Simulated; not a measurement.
# What HF and r²SCAN cost for CH4FMgNO

CH4FMgNO (SMILES OC=[NH+][MgH-][F]) has 9 atoms, and is taken here as neutral and with spin multiplicity 1. A run at the r²SCAN-D4/def2-SVP level (94 basis functions) finished in 1.8 s, on 2 threads of an Arm Neoverse V1.

Neighbour distances include: Mg–F 1.73 Å, Mg–N 2.13 Å, C–O 1.32 Å, C–N 1.26 Å. Single points, run with an electronic-structure code. Each run used 2 threads of an Arm Neoverse V1.

| Method | Basis | Energy (hartree) | Wall time | Notes |
| --- | --- | --- | --- | --- |
| r²SCAN-D4 | def2-SVP (94 functions) | −470.03249 | 1.8 s | no search from other starts |
| HF | STO-3G (33 functions) | −462.43974 | 0.14 s |  |

No cost ratio is given, since the runs differ in settings.

The r²SCAN-D4/def2-SVP run was launched with `dft run input.yaml --threads 2 --pin off --max-ram 4350MiB --events-out events.jsonl --progress --plain --runs-dir runs`.

Times are wall-clock times, each measured once on a shared host, where other jobs can slow it. The program was a development build of December 2026, and later builds may differ in speed. Unless noted, its times include a search for a lower state from other starts. The results hold for the settings shown, and need not be converged.
